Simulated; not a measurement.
# Timings for C2H4F3LiSi: PBE0, CCSD(T) and more

C2H4F3LiSi has 11 atoms, and is taken here as neutral and with spin multiplicity 1. A run at the CCSD(T)/def2-SVP level (117 basis functions) needed 24 s, on 2 threads of an Arm Neoverse V1. Every run below took under a minute.

Neighbour distances include: Si–F 1.62 to 1.71 Å, Si–C 1.76 Å, Li–Si 2.53 Å, C–C 1.52 Å. Single points, computed with an electronic-structure code. Hardware for each run: 2 threads of an Arm Neoverse V1.

| Method | Basis | Energy (hartree) | Correlation energy (hartree) | HOMO–LUMO gap (eV) | Dipole (D) | Wall time | Notes |
| --- | --- | --- | --- | --- | --- | --- | --- |
| PBE0 | def2-SVPD (177 functions) | −674.48687 | – | 4.65 | 5.75 | 8.4 s | also forces |
| MP2 | def2-TZVPP (272 functions) | −674.41364 | −1.25809 | – | – | 9.0 s | 10 frozen orbitals |
| CCSD(T) | def2-SVP (117 functions) | −673.56423 | −0.99647 | – | – | 24 s | 10 frozen orbitals |

No ratio to PBE0/def2-SVPD is drawn for MP2/def2-TZVPP or CCSD(T)/def2-SVP, since the runs differ in settings.

The CCSD(T)/def2-SVP run was launched with `dft run input.yaml --threads 2 --pin off --max-ram 4350MiB --events-out events.jsonl --progress --plain --runs-dir runs`.

Times are wall-clock times, each measured once on a shared host, where other jobs can slow it. The program was a development build of December 2026, and later builds may differ in speed. Unless noted, its times include a search for a lower state from other starts. Results belong to these settings; their convergence is not shown here.
